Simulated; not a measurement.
# BaAg at 2 levels of theory: results, times and hardware

The system is a crystal of composition BaAg. A relaxation of cell and atoms at the r²SCAN level (8 atoms, 4×8×6 k mesh) took 9.4 min, on 1 thread of an Arm Neoverse V1.

Starting cell: 8 atoms, space group Pnma, edges of 8.757, 4.992 and 6.671 Å, angles of 90°, 36.45 Å³ per atom. Relaxations of cell and atoms, computed with an electronic-structure code. Settings: a 4×8×6 k mesh; no spin polarisation. Hardware for each run: 1 thread of an Arm Neoverse V1.
- PBE (plane waves to 420 eV with PAW): 6.5 min; relaxed volume 36.81 Å³/atom, no gap
- r²SCAN (plane waves to 500 eV with PAW): 9.4 min; relaxed volume 36.22 Å³/atom, no gap

No cost ratio is given, since the runs differ in settings.

The r²SCAN run was launched with `dft run input.yaml --threads 1 --pin off --max-ram 2560MiB --backend cpu --events-out ev --progress --plain --runs-dir out`.

Each time is the wall time of a single run on a shared host, where other jobs can slow it. The times of the program are those of a development build of December 2026. The results hold for the settings shown, and need not be converged.
